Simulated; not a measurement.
# How long does r²SCAN take for SnSi2H3F?

SnSi2H3F (SMILES F[Si]#[Sn][SiH3]) has 7 atoms, and is taken here as neutral and with spin multiplicity 1. A run at the r²SCAN-D4/def2-SVP level (91 basis functions) took 1.5 s, on 1 thread of an Intel Xeon 6975P-C (Granite Rapids).

Neighbour distances: Sn–Si 2.35 to 2.60 Å, Si–F 1.62 Å, Si–H 1.47 Å. Single points, run with an electronic-structure code. Hardware for each run: 1 thread of an Intel Xeon 6975P-C (Granite Rapids).

| Method | Basis | Energy (hartree) | HOMO–LUMO gap (eV) | Wall time | Notes |
| --- | --- | --- | --- | --- | --- |
| r²SCAN-D4 | def2-SVP (91 functions) | −894.62900 | 1.52 | 1.5 s | no search from other starts; core potential |
| HF | STO-3G (53 functions) | −6634.16780 | – | 0.68 s |  |

No cost ratio is given, since the runs differ in settings.

The r²SCAN-D4/def2-SVP run was launched with `dft run input.yaml --threads 1 --pin off --max-ram 2610MiB --events-out events.jsonl --progress --plain --runs-dir runs`.

Times are wall-clock times, each measured once on a host shared with other jobs, which makes it rough. The times of the program are those of a development build of December 2026. Unless noted, its times include a search for a lower state from other starts. The results hold for the settings shown, and need not be converged.
